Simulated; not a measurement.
# How long does PBE0 take for Hf2Se4?

Hf2Se4 has 6 atoms, and is taken here with a charge of +1 and with spin multiplicity 2. A run at the PBE0-D4/def2-TZVP level (272 basis functions) took 32 s, on 4 threads of an Arm Neoverse V2. Every run below took under a minute.

Neighbour distances: Hf–Hf 3.44 Å, Hf–Se 2.36 to 2.56 Å. Single points, computed with an electronic-structure code. Settings: def2-TZVP (272 functions); unrestricted; no search from other starts; core potential. Hardware for each run: 4 threads of an Arm Neoverse V2.

| Method | Energy (hartree) | Wall time | Notes |
| --- | --- | --- | --- |
| PBE-D4 | −9700.87704 | 14 s | started from an earlier run |
| r²SCAN-D4 | −9702.25848 | 33 s | started from an earlier run |
| PBE0-D4 | −9701.09349 | 32 s |  |

No ratio to PBE-D4 is drawn for r²SCAN-D4 or PBE0-D4, because of different settings or a start from an earlier run.

The PBE0-D4 run was launched with `dft run in.yaml --threads 4 --pin off --events-out ev --progress --plain --max-ram 4787MiB`.

Times are wall-clock times, each measured once on a host shared with other jobs, which makes it rough. The program was a development build of December 2026, and later builds may differ in speed. Results belong to these settings; their convergence is not shown here.
